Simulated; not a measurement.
How long does MP2 take for CO3?

CO3 (SMILES [O]C(=O)[O-]) has 4 atoms, and is taken here with a charge of −1 and with spin multiplicity 2. A run at the MP2/def2-QZVPPD level (257 basis functions) finished in 88 s, on 4 threads of an Intel Xeon at 2.5 GHz (Skylake/Cascade Lake).

Neighbour distances: C–O 1.26 Å. Single points, run with an electronic-structure code. Settings: unrestricted. Hardware for each run: 4 threads of an Intel Xeon at 2.5 GHz (Skylake/Cascade Lake).

Method     Basis                        Energy (hartree)  Correlation energy (hartree)  Wall time  Notes
LDA        def2-TZVPPD                  −262.01541        –                             18 s
PBE-D4     def2-TZVPPD                  −263.67758        –                             26 s
r²SCAN-D4  def2-TZVPPD                  −263.81052        –                             5.2 s
B3LYP-D4   def2-TZVPPD                  −263.93560        –                             5.8 s
PBE0-D4    def2-SVPD (89 functions)     −263.35853        –                             3.1 s
ωB97M-V    def2-TZVPPD                  −263.85535        –                             17 s
B2PLYP     def2-TZVPPD                  −263.76210        –                             21 s       4 frozen orbitals
MP2        def2-QZVPPD (257 functions)  −263.46616        −0.88186                      88 s       4 frozen orbitals
CCSD(T)    def2-TZVPPD                  −263.45762        −0.88382                      66 s       4 frozen orbitals

No ratio to PBE-D4/def2-TZVPPD is drawn for the higher levels, because of different settings or searches for a lower state. The T1 diagnostic reaches 0.088, so coupled cluster is less dependable here than usual.

The MP2/def2-QZVPPD run was launched with:
    dft run input.yaml --threads 4 --pin off --max-ram 10240MiB --backend cpu --events-out ev --progress --plain --runs-dir out

Times are wall-clock times, each measured once on a shared host, where other jobs can slow it. The times of the program are those of a development build of December 2026. Unless noted, its times include a search for a lower state from other starts. The results hold for the settings shown, and need not be converged.
